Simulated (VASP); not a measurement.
# Na6WP4 at 2 levels of theory: results, times and hardware

The system is a periodic cell of composition Na6WP4. A run at the r²SCAN level (22 atoms, 4×4×5 k mesh) needed 51 min in VASP, with 1 MPI rank on an Intel Xeon 6975P-C (Granite Rapids).

Cell: 22 atoms, space group P6_3mc, edges of 9.100, 9.100 and 7.131 Å, angles of 90°, 90° and 120°, 23.25 Å³ per atom. Single points with forces and stress, run with VASP 6.6.1. Settings: plane waves to 520 eV with PAW (Na_pv, P, W_sv); no spin polarisation.
- PBE (3×3×4 mesh; also fields on a grid): 11 min with 1 MPI rank on an AMD EPYC 9R45 (Zen 5); gap 1.34 eV, pressure 1.1 GPa, largest force 0.267 eV/Å
- r²SCAN (4×4×5 mesh; also field gradients): 51 min with 1 MPI rank on an Intel Xeon 6975P-C (Granite Rapids); gap 1.56 eV, pressure 0.1 GPa, largest force 0.025 eV/Å

No ratio is drawn from the two times, since the runs differ in hardware and settings. The time of r²SCAN includes a first step with PBE, which took 14 min.

Each step of the r²SCAN run was launched with `mpirun -np 1 vasp_std > vasp.out`.

Times are wall-clock times, each measured once on a host shared with other jobs, which makes it rough. Gaps are read on the k mesh, which can miss the band edges. Results belong to these settings; their convergence is not shown here.
